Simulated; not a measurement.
MgSb2O6: results and run times by method

The system is a crystal of composition MgSb2O6. A run at the HSE06 level (18 atoms, 4×4×2 k mesh) took 1.9 min, on one NVIDIA H100 GPU and 4 threads of an AMD EPYC 7R13 (Zen 3).

Cell: 18 atoms, space group P4_2/mnm, edges of 4.667, 4.667 and 9.263 Å, angles of 90°, 11.21 Å³ per atom. Single points with forces, stress and bands on a path, run with an electronic-structure code. Settings: no spin polarisation. Each one ran with one NVIDIA H100 GPU and 4 threads of an AMD EPYC 7R13 (Zen 3).

Method  Basis        k mesh  Gap (eV)  Pressure (GPa)  Largest force (eV/Å)  Wall time  Notes
PBE     PAW, 420 eV  6×6×4   1.49      8.2             0.401                 27 s
r²SCAN  PAW, 500 eV  6×6×4   2.12      0.0             0.004                 34 s
HSE06   PAW, 420 eV  4×4×2   3.20      −1.6            0.280                 1.9 min
PBE0    PAW, 420 eV  4×4×2   3.94      −1.7            0.283                 1.8 min    also fields on a grid

No ratio to PBE is drawn for r²SCAN, HSE06 or PBE0, since the runs differ in settings.

Starting cell: 18 atoms, space group P4_2/mnm, edges of 4.733, 4.733 and 9.387 Å, angles of 90°, 11.68 Å³ per atom. Relaxation of cell and atoms, run with an electronic-structure code. Further output: fields on a grid. Settings: plane waves to 500 eV with PAW; a 6×6×4 k mesh; no spin polarisation. r²SCAN took 43 s on one NVIDIA H100 GPU and 4 threads of an AMD EPYC 7R13 (Zen 3). Result: relaxed volume 11.21 Å³/atom, gap 2.12 eV.

Times are wall-clock times, each measured once on a host shared with other jobs, which makes it rough. Other jobs may have used the GPU too. The times of the program are those of a development build of December 2026. Gaps are read on the k mesh, which can miss the band edges. Results belong to these settings; their convergence is not shown here.
